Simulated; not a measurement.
# C2H6OSi: results and run times by method

C2H6OSi (SMILES OC1C[SiH2]1) has 10 atoms, and is taken here as neutral and with spin multiplicity 3, which need not be its ground state. A run at the revPBE0-D4/def2-SVP level (90 basis functions) needed 2.5 s, on 2 threads of an Intel Xeon 6975P-C (Granite Rapids).

Neighbour distances include: Si–C 1.86 Å, C–O 1.40 Å, C–C 1.54 Å, Si–H 1.48 Å. Single points with forces, computed with an electronic-structure code. Settings: unrestricted. Each run used 2 threads of an Intel Xeon 6975P-C (Granite Rapids).
- RPBE-D4 (6-31++G**, 112 functions): 4.5 s; energy −444.30317 hartree, dipole 3.05 D
- revPBE0-D4 (def2-SVP, 90 functions): 2.5 s; energy −443.97542 hartree, dipole 4.15 D

No ratio is drawn from the two times, since the runs differ in settings.

The revPBE0-D4/def2-SVP run was launched with `dft run in.yaml --threads 2 --pin off --events-out ev --progress --plain --max-ram 4352MiB`.

Each time is the wall time of a single run on a shared host, where other jobs can slow it. The times of the program are those of a development build of December 2026. Unless noted, its times include a search for a lower state from other starts. Results belong to these settings; their convergence is not shown here.
